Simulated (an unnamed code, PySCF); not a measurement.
# What r²SCAN cost for CH9B4N3

CH9B4N3 (SMILES BCN1BNBNB1) has 17 atoms, and is taken here as neutral and with spin multiplicity 1.

Neighbour distances include: C–N 1.46 Å, B–N 1.41 to 1.42 Å, B–C 1.57 Å, N–H 1.01 Å. Single points, run with the unnamed code. Hardware for each run: 4 threads of an Arm Neoverse V1.

| Method | Basis | Energy (hartree) | Wall time | Notes |
| --- | --- | --- | --- | --- |
| r²SCAN-D4 | def2-SVP (157 functions) | −306.97370 | 2.3 s | no search from other starts |
| HF | STO-3G (49 functions) | −301.65983 | 0.22 s |  |

No ratio is drawn from the two times, since the runs differ in settings.

Neighbour distances include: C–N 1.46 Å, B–N 1.41 to 1.42 Å, B–C 1.57 Å, N–H 1.01 Å. NMR calculation with field gradients and fields on a grid, run with PySCF 2.14.0 (with in-house routines). Settings: pcSseg-1 (181 functions); density fitting; PBE0. Result: mean C shielding 124.2 ppm, mean H shielding 26.08 ppm, HOMO–LUMO gap 5.90 eV.

The r²SCAN-D4/def2-SVP run was launched with `dft run input.yaml --threads 4 --pin off --max-ram 7830MiB --events-out events.jsonl --progress --plain --runs-dir runs`.

Each time is the wall time of a single run on a host shared with other jobs, which makes it rough. The unnamed code was a development build of December 2026, and later builds may differ in speed. Unless noted, its times include a search for a lower state from other starts. Results belong to these settings; their convergence is not shown here.
